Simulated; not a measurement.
# C6H9MnO3S6 at 8 levels of theory: results, times and hardware

C6H9MnO3S6 has 25 atoms, and is taken here as neutral and with spin multiplicity 5, which need not be its ground state. A run at the RPA@PBE/def2-SVP level (310 basis functions) finished in 6.0 s, on one NVIDIA H100 GPU and 2 threads of an AMD EPYC 7R13 (Zen 3), building on an earlier run.

Neighbour distances: Mn–S 2.38 to 2.64 Å, C–S 1.69 to 1.73 Å, C–O 1.32 to 1.43 Å, C–H 1.10 Å. Single points, run with an electronic-structure code. Settings: unrestricted; no search from other starts. Each one ran with one NVIDIA H100 GPU and 2 threads of an AMD EPYC 7R13 (Zen 3).

| Method | Basis | Energy (hartree) | Correlation energy (hartree) | Dipole (D) | Wall time | Notes |
| --- | --- | --- | --- | --- | --- | --- |
| PBE-D4 | def2-SVP (310 functions) | −3997.05307 | – | – | 4.6 s | started from an earlier run |
| r²SCAN-D4 | def2-TZVP (600 functions) | −3999.89249 | – | 3.68 | 7.5 s | density fitting; started from an earlier run; also forces |
| HF | 6-31G* (286 functions) | −3991.84123 | – | – | 5.0 s |  |
| B3LYP-D4 | 6-31G (204 functions) | −3999.62461 | – | – | 4.6 s |  |
| PBE0-D4 | def2-SVP (310 functions) | −3997.25123 | – | – | 4.5 s | started from an earlier run |
| MP2 | def2-SVP (310 functions) | −3993.25332 | −2.43051 | – | 4.5 s | 44 frozen orbitals; started from an earlier run |
| RPA@PBE | def2-SVP (310 functions) | −3994.47606 | −3.91284 | – | 6.0 s | 44 frozen orbitals; started from an earlier run |

No ratio to PBE-D4/def2-SVP is drawn for the higher levels, because of different settings or a start from an earlier run. ⟨S²⟩ of the unrestricted determinant reaches 6.59, against 6.00 for a pure spin state.

Another geometry was used too. Neighbour distances include: Mn–S 2.31 to 2.84 Å, Mn–C 2.63 to 2.66 Å, C–S 1.64 to 1.80 Å, C–O 1.23 to 1.67 Å. The geometry need not be a minimum. Single point with forces, run with an electronic-structure code. Settings: def2-SVPD (457 functions); unrestricted; density fitting. PBE0-DH (44 frozen orbitals) took 67 s on one NVIDIA H100 GPU and 2 threads of an AMD EPYC 7R13 (Zen 3). Result: energy −3996.85174 hartree.

⟨S²⟩ of the unrestricted determinant reaches 6.37, against 6.00 for a pure spin state.

The RPA@PBE/def2-SVP run was launched with `dft run in.yaml --threads 2 --pin off --events-out ev --progress --plain --max-ram 22528MiB --backend cuda --devices 0, --max-vram 18GiB`.

Times are wall-clock times, each measured once on a shared host, where other jobs can slow it. Other jobs may have used the GPU too. The program was a development build of December 2026, and later builds may differ in speed. Unless noted, its times include a search for a lower state from other starts. The results hold for the settings shown, and need not be converged.
